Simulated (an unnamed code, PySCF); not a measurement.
# The cost of calculations on CH4ClInS

CH4ClInS (SMILES [CH3][In]([SH])[Cl]) has 8 atoms, and is taken here as neutral and with spin multiplicity 1. A run at the CCSD(T)/def2-TZVPP level (221 basis functions) took 1.8 min in the unnamed code, on 4 threads of an Arm Neoverse V1.

Neighbour distances include: In–Cl 2.34 Å, In–S 2.37 Å, In–C 2.13 Å, S–H 1.34 Å. Single points, computed with the unnamed code.

| Method | Basis | Energy (hartree) | Correlation energy (hartree) | HOMO–LUMO gap (eV) | Dipole (D) | Wall time | Hardware | Notes |
| --- | --- | --- | --- | --- | --- | --- | --- | --- |
| LDA | def2-TZVPP (221 functions) | −1085.60851 | – | 4.22 | – | 1.1 s | 4 threads, Arm Neoverse V1 | core potential |
| BLYP-D4 | def2-TZVPP (221 functions) | −1089.11200 | – | 4.21 | – | 1.9 s | 4 threads, Arm Neoverse V1 | core potential |
| B97M-V | def2-TZVPP (221 functions) | −1088.95900 | – | 4.84 | – | 8.5 s | 4 threads, Arm Neoverse V1 | core potential |
| r²SCAN-D4 | def2-TZVPP (221 functions) | −1089.16694 | – | 4.87 | 2.66 | 4.5 s | 4 threads, Arm Neoverse V1 | core potential; also forces |
| HF | 3-21G (76 functions) | −6608.04448 | – | 11.78 | – | 1.4 s | 1 thread, Arm Neoverse V1 |  |
| HSE06-D4 | def2-TZVPP (221 functions) | −1088.82225 | – | 5.64 | – | 3.3 s | 4 threads, Arm Neoverse V1 | core potential |
| PBE0-D4 | def2-TZVPP (221 functions) | −1088.84145 | – | 6.40 | – | 2.9 s | 4 threads, Arm Neoverse V1 | core potential |
| r²SCANh-D4 | def2-TZVPP (221 functions) | −1089.14870 | – | 5.62 | – | 5.0 s | 4 threads, Arm Neoverse V1 | core potential |
| PBE-QIDH | def2-TZVPP (221 functions) | −1088.45873 | – | – | – | 4.9 s | 4 threads, Arm Neoverse V1 | 15 frozen orbitals; core potential |
| MP2 | def2-QZVPP (399 functions) | −1087.66831 | −1.06447 | – | – | 14 s | 4 threads, Arm Neoverse V1 | 15 frozen orbitals; core potential |
| RPA@PBE | def2-TZVPP (221 functions) | −1087.83607 | −1.31635 | – | – | 4.4 s | 4 threads, Arm Neoverse V1 | 15 frozen orbitals; core potential |
| CCSD(T) | def2-TZVPP (221 functions) | −1087.47888 | −0.90219 | – | – | 1.8 min | 4 threads, Arm Neoverse V1 | 15 frozen orbitals; core potential |

On like hardware and at like settings, PBE-QIDH/def2-TZVPP took about 4.3 times as long as LDA/def2-TZVPP, RPA@PBE/def2-TZVPP about 3.8 times and CCSD(T)/def2-TZVPP about 96 times. No ratio to LDA/def2-TZVPP is drawn for r²SCAN-D4/def2-TZVPP or MP2/def2-QZVPP, since the runs differ in settings.

The geometry is the same as above. Single points with forces, run with PySCF 2.14.0. Hardware for each run: 1 thread of an Intel Xeon at 2.7 GHz.

| Method | Basis | Energy (hartree) | HOMO–LUMO gap (eV) | Dipole (D) | Notes |
| --- | --- | --- | --- | --- | --- |
| SVWN5 | STO-3G (54 functions) | −6565.06268 | 4.08 | 2.38 |  |
| TPSS | def2-SVP (96 functions) | −1088.80084 | 4.63 | 2.36 | core potential |
| HF | def2-SVP (96 functions) | −1086.22751 | 11.81 | 2.53 | core potential |
| PBE0 | def2-SVP (96 functions) | −1088.48320 | 6.40 | 2.37 | core potential |

The CCSD(T)/def2-TZVPP run was launched with `dft run in.yaml --threads 4 --pin off --events-out ev --progress --plain --max-ram 10444MiB`.

Each time is the wall time of a single run on a shared host, where other jobs can slow it. The unnamed code was a development build of December 2026, and later builds may differ in speed. Unless noted, its times include a search for a lower state from other starts. Results belong to these settings; their convergence is not shown here.
